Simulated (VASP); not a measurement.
# How long does r²SCAN take for Ta4W4C4?

The system is an interface cell of composition Ta4W4C4. A run at the r²SCAN+rVV10 level (12 atoms, 8×8×1 k mesh) finished in 78 min in VASP, with 1 MPI rank on an Intel Xeon.

Cell: 12 atoms, edges of 3.121, 3.121 and 25.694 Å, angles of 90°. Single point with forces and stress, run with VASP 6.6.1. Settings: plane waves to 520 eV with PAW (C, Ta_pv, W_sv); an 8×8×1 k mesh; no spin polarisation. LDA took 10 min with 1 MPI rank on an Intel Xeon (Emerald Rapids). Result: no gap, largest force 1.842 eV/Å.

The forces show that the atoms are well away from equilibrium.

Another structure of this composition: 12 atoms, edges of 3.150, 3.150 and 26.292 Å, angles of 90°. Single point with forces and stress, computed with VASP 6.6.1. Settings: plane waves to 580 eV with PAW (C, Ta_pv, W_sv); an 8×8×1 k mesh; no spin polarisation. r²SCAN+rVV10 took 78 min with 1 MPI rank on an Intel Xeon. Result: no gap, largest force 1.895 eV/Å.

The forces show that the atoms are well away from equilibrium. The time of r²SCAN+rVV10 includes a first step with PBE, which took 26 min.

Each step of the r²SCAN+rVV10 run was launched with `mpirun -np 1 vasp_std > vasp.out`.

Each time is the wall time of a single run on a shared host, where other jobs can slow it. Results belong to these settings; their convergence is not shown here.
